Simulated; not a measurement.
# C6H3FGe at 2 levels of theory: results, times and hardware

C6H3FGe has 11 atoms, and is taken here as neutral and with spin multiplicity 1. A run at the r²SCAN-D4/def2-SVP level (145 basis functions) took 3.6 s, on 2 threads of an Arm Neoverse V1. Every run below took under ten seconds.

Neighbour distances: Ge–C 1.82 Å, C–F 1.41 Å, C–C 1.20 to 1.50 Å, C–H 1.05 to 1.10 Å. Single points, computed with an electronic-structure code. Each one ran with 2 threads of an Arm Neoverse V1.

| Method | Basis | Energy (hartree) | HOMO–LUMO gap (eV) | Wall time | Notes |
| --- | --- | --- | --- | --- | --- |
| r²SCAN-D4 | def2-SVP (145 functions) | −2406.38064 | 1.98 | 3.6 s | no search from other starts |
| HF | STO-3G (56 functions) | −2375.67985 | – | 0.46 s |  |

No cost ratio is given, since the runs differ in settings.

The r²SCAN-D4/def2-SVP run was launched with `dft run input.yaml --threads 2 --pin off --max-ram 6090MiB --events-out events.jsonl --progress --plain --runs-dir runs`.

Each time is the wall time of a single run on a shared host, where other jobs can slow it. The times of the program are those of a development build of December 2026. Unless noted, its times include a search for a lower state from other starts. Results belong to these settings; their convergence is not shown here.
